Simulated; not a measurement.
# How long does HSE06 take for CuB18N18?

The system is a supercell of composition CuB18N18 with a charge of −1 per cell. A run at the HSE06 level (37 atoms, 1×1×1 shifted k mesh) took 35 s, on one NVIDIA H100 GPU and 2 threads of an AMD EPYC 7R13 (Zen 3), building on an earlier run.

Cell: 37 atoms, edges of 7.465, 7.465 and 6.495 Å, angles of 90°, 90° and 120°, 8.47 Å³ per atom. Single points with forces, computed with an electronic-structure code. Settings: a 1×1×1 shifted k mesh; no spin polarisation. Hardware for each run: one NVIDIA H100 GPU and 2 threads of an AMD EPYC 7R13 (Zen 3).
- PBE (plane waves to 550 eV with PAW (an earlier set)): 16 s; gap 1.13 eV, largest force 0.043 eV/Å
- r²SCAN (plane waves to 500 eV with PAW (an earlier set)): 12 s; gap 1.29 eV, largest force 0.227 eV/Å
- HSE06 (plane waves to 420 eV with PAW (an earlier set); started from an earlier run; also populations and analysis of states): 35 s; gap 1.83 eV, largest force 0.317 eV/Å

No ratio to PBE is drawn for r²SCAN or HSE06, since the runs differ in settings. At one k point in this cell, the results of HSE06 may be off.

Each time is the wall time of a single run on a host shared with other jobs, which makes it rough. Other jobs may have used the GPU too. The program was a development build of December 2026, and later builds may differ in speed. Gaps lie between the cell's highest filled and lowest empty level on the k mesh. The 1×1×1 mesh is coarse, and a denser one would cost more. Results belong to these settings; their convergence is not shown here.
